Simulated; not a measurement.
What r²SCAN and PBE0 cost for C3H3FLi

C3H3FLi has 8 atoms, and is taken here with a charge of −1 and with spin multiplicity 1. A run at the PBE0/def2-TZVPD level (195 basis functions) finished in 2.8 s, on 1 thread of an Arm Neoverse V1.

Neighbour distances: C–C 1.27 to 1.33 Å, Li–F 1.62 Å, Li–C 2.02 to 2.41 Å, C–H 1.08 to 1.09 Å. Single points, computed with an electronic-structure code. Hardware for each run: 2 threads of an AMD EPYC (Zen 3).

Method     Basis                      Energy (hartree)  Wall time  Notes
r²SCAN-D4  def2-SVPD (119 functions)  −223.25349        7.0 s      no search from other starts
HF         STO-3G (28 functions)      −219.14602        1.1 s

No ratio is drawn from the two times, since the runs differ in settings.

Another geometry was used too. Neighbour distances: C–C 1.23 to 1.38 Å, Li–F 1.56 Å, Li–C 2.32 to 2.42 Å, C–H 1.07 to 1.09 Å. Single point, run with an electronic-structure code. Settings: def2-TZVPD (195 functions); no search from other starts. PBE0 took 2.8 s on 1 thread of an Arm Neoverse V1. Result: energy −223.33929 hartree.

The PBE0/def2-TZVPD run was launched with:
    dft run input.yaml --threads 1 --pin off --max-ram 2610MiB --events-out events.jsonl --progress --plain --runs-dir runs

Each time is the wall time of a single run on a host shared with other jobs, which makes it rough. The times of the program are those of a development build of December 2026. Unless noted, its times include a search for a lower state from other starts. Results belong to these settings; their convergence is not shown here.
